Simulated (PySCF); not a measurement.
# C3H6CuS2: results and run times by method

C3H6CuS2 has 12 atoms, and is taken here with a charge of +1 and with spin multiplicity 1. A run at the PBE0-D3(BJ)/def2-TZVP level (248 basis functions) needed 18 s in PySCF, on 1 thread of an AMD EPYC 7B13 (Zen 3).

Neighbour distances include: Cu–S 2.20 Å, S–S 2.14 Å, C–S 1.82 to 1.86 Å, C–C 1.52 Å. Single points, run with PySCF 2.14.0 (with in-house routines). Settings: def2-TZVP (248 functions); density fitting. Each one ran with 1 thread of an AMD EPYC 7B13 (Zen 3).

| Method | Energy (hartree) | HOMO–LUMO gap (eV) | Wall time |
| --- | --- | --- | --- |
| PBE-D3(BJ) | −2553.95382 | 1.65 | 57 s |
| TPSS-D3(BJ) | −2554.80414 | 1.90 | 75 s |
| PBE0-D3(BJ) | −2554.03249 | 3.75 | 18 s |

With matching settings and hardware, PBE0-D3(BJ) took about 0.32 times as long as PBE-D3(BJ). A ratio under one can come from fewer iterations or a quieter host. No ratio to PBE-D3(BJ) is drawn for TPSS-D3(BJ), since the runs differ in settings.

Times are wall-clock times, each measured once on a shared host, where other jobs can slow it. The results hold for the settings shown, and need not be converged.
